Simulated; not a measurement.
# What HF and r²SCAN cost for CH5BFGe

CH5BFGe (SMILES B[CH2][GeH][F]) has 9 atoms, and is taken here as neutral and with spin multiplicity 2. A run at the r²SCAN-D4/def2-SVP level (99 basis functions) needed 1.4 s, on 2 threads of an Intel Xeon 6975P-C (Granite Rapids). Every run below took under ten seconds.

Neighbour distances include: Ge–F 1.80 Å, Ge–C 2.13 Å, B–C 1.54 Å, Ge–H 1.65 Å. Single points, run with an electronic-structure code. Settings: unrestricted. Each one ran with 2 threads of an Intel Xeon 6975P-C (Granite Rapids).
- r²SCAN-D4 (def2-SVP, 99 functions; no search from other starts): 1.4 s; energy −2242.29297 hartree
- HF (STO-3G, 38 functions): 0.18 s; energy −2214.41556 hartree

No cost ratio is given, since the runs differ in settings.

The r²SCAN-D4/def2-SVP run was launched with `dft run input.yaml --threads 2 --pin off --max-ram 4350MiB --events-out events.jsonl --progress --plain --runs-dir runs`.

Each time is the wall time of a single run on a shared host, where other jobs can slow it. The times of the program are those of a development build of December 2026. Unless noted, its times include a search for a lower state from other starts. The results hold for the settings shown, and need not be converged.
